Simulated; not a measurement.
# Si3H4F at 2 levels of theory: results, times and hardware

Si3H4F (SMILES F[SiH2][Si]=[SiH2]) has 8 atoms, and is taken here as neutral and with spin multiplicity 2. A run at the r²SCAN-D4/def2-SVP level (88 basis functions) finished in 3.9 s, on 2 threads of an Intel Xeon Platinum 8259CL (Cascade Lake).

Neighbour distances: Si–Si 2.23 to 2.31 Å, Si–F 1.63 Å, Si–H 1.47 to 1.48 Å. Single points, computed with an electronic-structure code. Settings: unrestricted. Hardware for each run: 2 threads of an Intel Xeon Platinum 8259CL (Cascade Lake).

| Method | Basis | Energy (hartree) | Wall time | Notes |
| --- | --- | --- | --- | --- |
| r²SCAN-D4 | def2-SVP (88 functions) | −970.19282 | 3.9 s | no search from other starts |
| HF | STO-3G (36 functions) | −957.05909 | 0.91 s |  |

No cost ratio is given, since the runs differ in settings. ⟨S²⟩ of the unrestricted determinant reaches 0.90, against 0.75 for a pure spin state.

The r²SCAN-D4/def2-SVP run was launched with `dft run input.yaml --threads 2 --pin off --max-ram 4350MiB --events-out events.jsonl --progress --plain --runs-dir runs`.

Times are wall-clock times, each measured once on a host shared with other jobs, which makes it rough. The times of the program are those of a development build of December 2026. Unless noted, its times include a search for a lower state from other starts. The results hold for the settings shown, and need not be converged.
